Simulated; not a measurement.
How long does r²SCAN take for RbLaSe2?

The system is a crystal of composition RbLaSe2. A run at the r²SCAN level (4 atoms, 9×9×9 k mesh) took 45 s, on 1 thread of an AMD EPYC 9R45 (Zen 5). Every run below took under a minute.

Cell: 4 atoms, space group R-3m, edges of 8.307 Å, angles of 30.9°, 33.60 Å³ per atom. Single points with forces, stress, Bader charges and fields on a grid, computed with an electronic-structure code. Settings: plane waves to 500 eV with PAW; a 9×9×9 k mesh; no spin polarisation. Each one ran with 1 thread of an AMD EPYC 9R45 (Zen 5).

Method  Gap (eV)  Pressure (GPa)  Largest force (eV/Å)  Wall time
PBE     2.28      1.0             0.050                 35 s
r²SCAN  2.64      0.7             0.022                 45 s

No cost ratio is given, since the runs differ in settings. From PBE to r²SCAN the gap goes from 2.28 to 2.64 eV.

The r²SCAN run was launched with:
    dft run input.yaml --threads 1 --pin off --max-ram 2560MiB --backend cpu --events-out ev --progress --plain --runs-dir out

Times are wall-clock times, each measured once on a shared host, where other jobs can slow it. The times of the program are those of a development build of December 2026. Gaps are read on the k mesh, which can miss the band edges. The results hold for the settings shown, and need not be converged.
